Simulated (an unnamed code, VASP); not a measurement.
# Timings for Cd6Zn4Se4S6: HSE06 and more

The system is an interface cell of composition Cd6Zn4Se4S6. A run at the HSE06 level (20 atoms, 4×3×1 k mesh) took 13 s in the unnamed code, on one NVIDIA GB200 GPU and 8 threads of an Arm Neoverse V2.

Cell: 20 atoms, edges of 4.119, 5.824 and 20.102 Å, angles of 90°. Single points with forces, populations and analysis of states, run with the unnamed code. Settings: a 4×3×1 k mesh; no spin polarisation. Hardware for each run: one NVIDIA GB200 GPU and 8 threads of an Arm Neoverse V2.
- r²SCAN (plane waves to 500 eV with PAW): 2.5 s; gap 1.55 eV, largest force 0.048 eV/Å
- HSE06 (plane waves to 420 eV with PAW): 13 s; gap 2.11 eV, largest force 0.058 eV/Å

No cost ratio is given, since the runs differ in settings.

Another structure of this composition: 20 atoms, edges of 4.119, 5.824 and 20.120 Å, angles of 90°. Single point with forces, stress and fields on a grid, run with VASP 6.6.1. Settings: plane waves to 400 eV with PAW (Cd, S, Se, Zn); a 6×4×1 k mesh; no spin polarisation. PBEsol result: gap 0.96 eV, largest force 1.805 eV/Å.

The forces show that the atoms are well away from equilibrium.

The HSE06 run was launched with `dft run in.yaml --threads 8 --pin off --max-ram 118750MiB --runs-dir r --events-out ev --progress --plain --backend cuda --devices 0, --max-vram 170GiB`.

Each time is the wall time of a single run on a host shared with other jobs, which makes it rough. Other jobs may have used the GPU too. The unnamed code was a development build of December 2026, and later builds may differ in speed. Gaps lie between the cell's highest filled and lowest empty level on the k mesh. Results belong to these settings; their convergence is not shown here.
